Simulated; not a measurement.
# The cost of calculations on CH3OS

CH3OS (SMILES CO[S]) has 6 atoms, and is taken here as neutral and with spin multiplicity 2. A run at the CCSD(T)/def2-TZVPP level (146 basis functions) needed 55 s, on 2 threads of an Arm Neoverse V2. Every run below took under a minute.

Neighbour distances: S–O 1.61 Å, C–O 1.43 Å, C–H 1.09 Å. Single points, run with an electronic-structure code. Settings: def2-TZVPP (146 functions); unrestricted. Hardware for each run: 2 threads of an Arm Neoverse V2.

| Method | Energy (hartree) | Correlation energy (hartree) | Wall time | Notes |
| --- | --- | --- | --- | --- |
| PBE-D4 | −513.02252 | – | 3.1 s |  |
| r²SCAN-D4 | −513.23181 | – | 7.5 s |  |
| B3LYP-D4 | −513.34890 | – | 3.5 s |  |
| PBE0-D4 | −513.05496 | – | 3.3 s |  |
| ωB97M-V | −513.25357 | – | 21 s |  |
| CCSD(T) | −512.63123 | −0.61688 | 55 s | 7 frozen orbitals |

No ratio to PBE-D4 is drawn for the higher levels, because of different settings or searches for a lower state.

The CCSD(T) run was launched with `dft run in.yaml --threads 2 --pin off --events-out ev --progress --plain --max-ram 4352MiB`.

Each time is the wall time of a single run on a shared host, where other jobs can slow it. The program was a development build of December 2026, and later builds may differ in speed. Unless noted, its times include a search for a lower state from other starts. The results hold for the settings shown, and need not be converged.
